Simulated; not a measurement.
# Ga16As15H: results and run times by method

The system is a supercell of composition Ga16As15H with a charge of +2 per cell. A run at the HSE06 level (32 atoms, 1×1×1 shifted k mesh) needed 16 s, on one NVIDIA H100 GPU and 2 threads of an AMD EPYC 7R13 (Zen 3), building on an earlier run. Every run below took under a minute.

Cell: 32 atoms, edges of 9.812 Å, angles of 109.5°, 22.72 Å³ per atom. Single points with forces, run with an electronic-structure code. Settings: a 1×1×1 shifted k mesh; no spin polarisation. Hardware for each run: one NVIDIA H100 GPU and 2 threads of an AMD EPYC 7R13 (Zen 3).
- PBE (plane waves to 550 eV with PAW (an earlier set)): 3.8 s; gap 1.49 eV, largest force 0.035 eV/Å
- r²SCAN (plane waves to 500 eV with PAW (an earlier set)): 3.3 s; gap 1.74 eV, largest force 0.177 eV/Å
- HSE06 (plane waves to 420 eV with PAW (an earlier set); started from an earlier run; also populations and analysis of states): 16 s; largest force 0.214 eV/Å

No ratio to PBE is drawn for r²SCAN or HSE06, since the runs differ in settings. At one k point in this cell, the results of HSE06 may be off.

Times are wall-clock times, each measured once on a host shared with other jobs, which makes it rough. Other jobs may have used the GPU too. The program was a development build of December 2026, and later builds may differ in speed. Gaps lie between the cell's highest filled and lowest empty level on the k mesh. The 1×1×1 mesh is coarse, and a denser one would cost more. Results belong to these settings; their convergence is not shown here.
